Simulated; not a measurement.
# What PBE and r²SCAN cost for MgCd2O3

The system is a crystal of composition MgCd2O3. A run at the r²SCAN level (6 atoms, 12×12×4 k mesh) finished in 35 s, on 1 thread of an Intel Xeon at 2.5 GHz (Skylake/Cascade Lake). Every run below took under five minutes.

Cell: 6 atoms, space group P-3m1, edges of 3.238, 3.238 and 8.091 Å, angles of 90°, 90° and 120°, 12.25 Å³ per atom. Single points with forces and stress, computed with an electronic-structure code. Settings: a 12×12×4 k mesh; no spin polarisation. Hardware for each run: 1 thread of an Intel Xeon at 2.5 GHz (Skylake/Cascade Lake).

| Method | Basis | Gap (eV) | Pressure (GPa) | Largest force (eV/Å) | Wall time | Notes |
| --- | --- | --- | --- | --- | --- | --- |
| PBE | PAW, 420 eV | 0.60 | 0.0 | 0.000 | 2.5 min | also bands on a path, DOS, Bader charges, populations and fields on a grid |
| r²SCAN | PAW, 500 eV | 1.12 | −5.2 | 0.140 | 35 s |  |

No ratio is drawn from the two times, since the runs differ in settings.

The r²SCAN run was launched with `dft run input.yaml --threads 1 --pin off --max-ram 2560MiB --backend cpu --events-out ev --progress --plain --runs-dir out`.

Times are wall-clock times, each measured once on a host shared with other jobs, which makes it rough. The program was a development build of December 2026, and later builds may differ in speed. Gaps are read on the k mesh, which can miss the band edges. Results belong to these settings; their convergence is not shown here.
